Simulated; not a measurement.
# Cd47Se49 at 2 levels of theory: results, times and hardware

The system is a supercell of composition Cd47Se49 with a charge of +1 per cell. A run at the HSE06 level (96 atoms, 1×1×1 shifted k mesh) finished in 9.4 min, on one NVIDIA GB300 GPU and 8 threads of an Arm Neoverse V2.

Cell: 96 atoms, edges of 12.907, 14.903 and 14.042 Å, angles of 90°, 28.13 Å³ per atom. Single points with forces, populations and analysis of states, computed with an electronic-structure code. Settings: a 1×1×1 shifted k mesh; spin-polarised; symmetry off. Hardware for each run: one NVIDIA GB300 GPU and 8 threads of an Arm Neoverse V2.

| Method | Basis | Gap (eV) | Largest force (eV/Å) | Net moment (μB) | Wall time |
| --- | --- | --- | --- | --- | --- |
| r²SCAN | PAW, 500 eV | 0.67 | 0.068 | 1.00 | 40 s |
| HSE06 | PAW, 420 eV | – | 0.158 | – | 9.4 min |

No ratio is drawn from the two times, since the runs differ in settings. At one k point in this cell, the results of HSE06 may be off.

The HSE06 run was launched with `dft run in.yaml --threads 8 --pin off --max-ram 118750MiB --runs-dir r --events-out ev --progress --plain --backend cuda --devices 0,`.

Times are wall-clock times, each measured once on a shared host, where other jobs can slow it. Other jobs may have used the GPU too. The program was a development build of December 2026, and later builds may differ in speed. With spin, its times can include a search for a lower state. Gaps lie between the cell's highest filled and lowest empty level on the k mesh. The results hold for the settings shown, and need not be converged.
